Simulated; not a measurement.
# SiN2H6O at 4 levels of theory: results, times and hardware

SiN2H6O (SMILES N[SiH-]([NH3+])=O) has 10 atoms, and is taken here as neutral and with spin multiplicity 1. A run at the CCSD(T)/def2-SVP level (90 basis functions) finished in 7.2 s, on 1 thread of an Intel Xeon Platinum 8488C (Sapphire Rapids). Every run below took under ten seconds.

Neighbour distances: Si–O 1.54 Å, Si–N 1.74 to 2.03 Å, Si–H 1.50 Å, N–H 1.02 Å. Single points, computed with an electronic-structure code. Hardware for each run: 1 thread of an Intel Xeon Platinum 8488C (Sapphire Rapids).

| Method | Basis | Energy (hartree) | Correlation energy (hartree) | HOMO–LUMO gap (eV) | Dipole (D) | Wall time | Notes |
| --- | --- | --- | --- | --- | --- | --- | --- |
| PBE0 | def2-TZVPD (211 functions) | −477.66891 | – | 6.20 | 6.36 | 7.2 s | also forces |
| MP2 | def2-TZVPP (219 functions) | −477.16487 | −0.80894 | – | – | 6.3 s | 8 frozen orbitals |
| CCSD(T) | def2-SVP (90 functions) | −476.69748 | −0.69180 | – | – | 7.2 s | 8 frozen orbitals |

No ratio to PBE0/def2-TZVPD is drawn for MP2/def2-TZVPP or CCSD(T)/def2-SVP, since the runs differ in settings.

Another geometry was used too. Neighbour distances: Si–O 1.52 Å, Si–N 1.73 to 2.08 Å, Si–H 1.46 Å, N–H 1.01 Å. Single point, computed with an electronic-structure code. Settings: def2-SVP (90 functions); no search from other starts. r²SCAN-D4 took 1.8 s on 1 thread of an Intel Xeon Platinum 8488C (Sapphire Rapids). Result: energy −477.52611 hartree.

The CCSD(T)/def2-SVP run was launched with `dft run input.yaml --threads 1 --pin off --max-ram 2610MiB --events-out events.jsonl --progress --plain --runs-dir runs`.

Each time is the wall time of a single run on a shared host, where other jobs can slow it. The times of the program are those of a development build of December 2026. Unless noted, its times include a search for a lower state from other starts. The results hold for the settings shown, and need not be converged.
